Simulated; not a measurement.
# Sr4SnN4: results and run times by method

The system is a periodic cell of composition Sr4SnN4. A run at the r²SCAN level (18 atoms, 5×5×3 k mesh) finished in 3.7 min, on 1 thread of an Arm Neoverse V2. Every run below took under five minutes.

Cell: 18 atoms, space group P-1, edges of 6.472, 6.534 and 9.639 Å, angles of 71.4°, 79.4° and 67.9°, 19.83 Å³ per atom. Single points with forces, stress, populations and field gradients, computed with an electronic-structure code. Settings: a 5×5×3 k mesh; no spin polarisation. Each one ran with 1 thread of an Arm Neoverse V2.

| Method | Basis | Gap (eV) | Pressure (GPa) | Largest force (eV/Å) | Wall time |
| --- | --- | --- | --- | --- | --- |
| PBE | PAW, 420 eV | 0.70 | −0.4 | 0.017 | 1.7 min |
| r²SCAN | PAW, 500 eV | 1.05 | −2.0 | 0.210 | 3.7 min |

No ratio is drawn from the two times, since the runs differ in settings.

The r²SCAN run was launched with `dft run input.yaml --threads 1 --pin off --max-ram 2560MiB --backend cpu --events-out ev --progress --plain --runs-dir out`.

Times are wall-clock times, each measured once on a host shared with other jobs, which makes it rough. The program was a development build of December 2026, and later builds may differ in speed. Gaps are read on the k mesh, which can miss the band edges. Results belong to these settings; their convergence is not shown here.
